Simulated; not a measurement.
Na8Cl8 at 2 levels of theory: results, times and hardware

Na8Cl8 has 16 atoms, and is taken here as neutral and with spin multiplicity 3, which need not be its ground state. A run at the PBE0-D4/def2-SVP level (264 basis functions) finished in 2.3 min, on 4 threads of an Arm Neoverse V2. Every run below took under five minutes.

Neighbour distances: Na–Cl 2.63 to 2.78 Å, Na–Na 3.40 to 3.75 Å. Single points, computed with an electronic-structure code. Settings: def2-SVP (264 functions); unrestricted; no search from other starts. Each one ran with 4 threads of an Arm Neoverse V2.

Method   Energy (hartree)  Wall time  Notes
PBE-D4   −4976.77933       2.1 min    started from an earlier run
PBE0-D4  −4977.19296       2.3 min

No cost ratio is given, since the runs differ in settings.

The PBE0-D4 run was launched with:
    dft run in.yaml --threads 4 --pin off --events-out ev --progress --plain --max-ram 6963MiB

Times are wall-clock times, each measured once on a shared host, where other jobs can slow it. The times of the program are those of a development build of December 2026. The results hold for the settings shown, and need not be converged.
